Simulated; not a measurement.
# How long does HSE06 take for Zn64HSe63?

The system is a supercell of composition Zn64HSe63 with a charge of −1 per cell. A run at the HSE06 level (128 atoms, 1×1×1 k mesh) finished in 3.9 min, on one NVIDIA H100 GPU and 4 threads of an AMD EPYC 7R13 (Zen 3), building on an earlier run. Every run below took under five minutes.

Cell: 128 atoms, edges of 16.023 Å, angles of 60°, 22.72 Å³ per atom. Single points with forces, computed with an electronic-structure code. Settings: spin-polarised; total moment held. Each one ran with one NVIDIA H100 GPU and 4 threads of an AMD EPYC 7R13 (Zen 3).
- PBE (plane waves to 420 eV with PAW (an earlier set); 1×1×1 mesh; started from an earlier run): 16 s; no gap, largest force 0.055 eV/Å, net moment 2.00 μB
- r²SCAN (plane waves to 500 eV with PAW (an earlier set); 1×1×1 shifted mesh): 32 s; no gap, largest force 0.140 eV/Å, net moment 2.00 μB
- HSE06 (plane waves to 420 eV with PAW (an earlier set); 1×1×1 mesh; started from an earlier run; also populations, field gradients and analysis of states): 3.9 min; largest force 0.202 eV/Å

No ratio to PBE is drawn for r²SCAN or HSE06, since the runs differ in settings. At one k point in this cell, the results of HSE06 may be off.

Times are wall-clock times, each measured once on a shared host, where other jobs can slow it. Other jobs may have used the GPU too. The program was a development build of December 2026, and later builds may differ in speed. With spin, its times can include a search for a lower state. The 1×1×1 mesh is coarse, and a denser one would cost more. Results belong to these settings; their convergence is not shown here.
